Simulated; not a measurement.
# What PBE and MP2 cost for C37H20N4ORu

C37H20N4ORu has 63 atoms, and is taken here as neutral and with spin multiplicity 3, which need not be its ground state. A run at the MP2/def2-SVP level (719 basis functions) finished in 59 s, on one NVIDIA H100 GPU and 5 threads of an AMD EPYC 7R13 (Zen 3), building on an earlier run. Every run below took under five minutes.

Neighbour distances include: Ru–N 2.08 Å, Ru–C 1.77 Å, C–O 1.17 Å, C–N 1.37 to 1.40 Å. Single points, run with an electronic-structure code. Settings: def2-SVP (719 functions); unrestricted; no search from other starts; core potential; started from an earlier run. Each run used one NVIDIA H100 GPU and 5 threads of an AMD EPYC 7R13 (Zen 3).

| Method | Energy (hartree) | Correlation energy (hartree) | Wall time | Notes |
| --- | --- | --- | --- | --- |
| PBE-D4 | −1808.17801 | – | 32 s | density fitting |
| r²SCAN-D4 | −1809.21744 | – | 34 s | density fitting |
| CAM-B3LYP-D4 | −1809.16777 | – | 37 s | density fitting |
| PBE0-D4 | −1808.19484 | – | 34 s | density fitting |
| B2PLYP | −1808.11256 | – | 46 s | 42 frozen orbitals; density fitting |
| MP2 | −1804.18467 | −5.77595 | 59 s | 42 frozen orbitals |

No ratio to PBE-D4 is drawn for the higher levels, because of different settings or a start from an earlier run. ⟨S²⟩ of the unrestricted determinant reaches 4.72, against 2.00 for a pure spin state.

The MP2 run was launched with `dft run in.yaml --threads 5 --pin off --events-out ev --progress --plain --max-ram 66560MiB --backend cuda --devices 0, --max-vram 37GiB`.

Times are wall-clock times, each measured once on a host shared with other jobs, which makes it rough. Other jobs may have used the GPU too. The program was a development build of December 2026, and later builds may differ in speed. The results hold for the settings shown, and need not be converged.
